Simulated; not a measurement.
Timings for GeH4S3: BLYP and PBE0

GeH4S3 has 8 atoms, and is taken here with a charge of +1 and with spin multiplicity 2. A run at the PBE0/def2-TZVPD level (228 basis functions) finished in 64 s, on 2 threads of an Arm Neoverse V1. Every run below took under five minutes.

Neighbour distances: Ge–S 2.22 to 2.23 Å, Ge–H 1.54 Å, S–H 1.35 Å. Single point, run with an electronic-structure code. Settings: def2-TZVPD (228 functions); unrestricted. PBE0 took 64 s on 2 threads of an Arm Neoverse V1. Result: energy −3273.08555 hartree.

Another geometry was used too. Neighbour distances: Ge–S 2.21 to 2.22 Å, Ge–H 1.54 Å, S–H 1.34 Å. Single point with forces, run with an electronic-structure code. Settings: aug-pcseg-2 (301 functions); unrestricted. BLYP-D4 took 26 s on 4 threads of an Arm Neoverse V2. Result: energy −3273.92557 hartree.

The PBE0/def2-TZVPD run was launched with:
    dft run input.yaml --threads 2 --pin off --max-ram 5220MiB --events-out events.jsonl --progress --plain --runs-dir runs

Times are wall-clock times, each measured once on a host shared with other jobs, which makes it rough. The program was a development build of December 2026, and later builds may differ in speed. Unless noted, its times include a search for a lower state from other starts. Results belong to these settings; their convergence is not shown here.
